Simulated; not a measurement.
# C2H12B9 at 8 levels of theory: results, times and hardware

C2H12B9 has 23 atoms, and is taken here with a charge of −1 and with spin multiplicity 1. A run at the MP2/def2-SVPD level (316 basis functions) needed 26 s, on 4 threads of an Arm Neoverse N1, building on an earlier run. Every run below took under five minutes.

Neighbour distances include: C–C 1.55 Å, B–C 1.62 to 1.72 Å, B–B 1.76 to 1.86 Å, C–H 1.09 Å. Single points, run with an electronic-structure code. Settings: no search from other starts. Hardware for each run: 4 threads of an Arm Neoverse N1.

| Method | Basis | Energy (hartree) | Correlation energy (hartree) | HOMO–LUMO gap (eV) | Wall time | Notes |
| --- | --- | --- | --- | --- | --- | --- |
| PBE-D4 | def2-TZVPD (515 functions) | −306.93469 | – | 3.91 | 26 s | started from an earlier run |
| B97M-V | def2-TZVPD (515 functions) | −307.52756 | – | 4.17 | 90 s | started from an earlier run |
| r²SCAN-D4 | def2-TZVPD (515 functions) | −307.20332 | – | 4.65 | 43 s | started from an earlier run |
| HF | 6-31G (123 functions) | −304.77230 | – | 12.55 | 2.4 s |  |
| B3LYP-D4 | 6-31G (123 functions) | −307.23441 | – | 6.80 | 5.5 s |  |
| PBE0-D4 | def2-TZVPD (515 functions) | −307.01475 | – | 5.28 | 69 s | started from an earlier run; also forces |
| r²SCANh-D4 | def2-TZVPD (515 functions) | −307.20060 | – | 5.10 | 64 s | started from an earlier run |
| MP2 | def2-SVPD (316 functions) | −305.96969 | −1.24375 | – | 26 s | 11 frozen orbitals; started from an earlier run |

At the same numerical settings on the same kind of machine, B3LYP-D4/6-31G took about 2.3 times as long as HF/6-31G. No ratio to HF/6-31G is drawn for PBE0-D4/def2-TZVPD, r²SCANh-D4/def2-TZVPD or MP2/def2-SVPD, since the runs differ in settings.

The MP2/def2-SVPD run was launched with `dft run in.yaml --threads 4 --pin off --events-out ev --progress --plain --max-ram 6963MiB`.

Each time is the wall time of a single run on a host shared with other jobs, which makes it rough. The times of the program are those of a development build of December 2026. The results hold for the settings shown, and need not be converged.
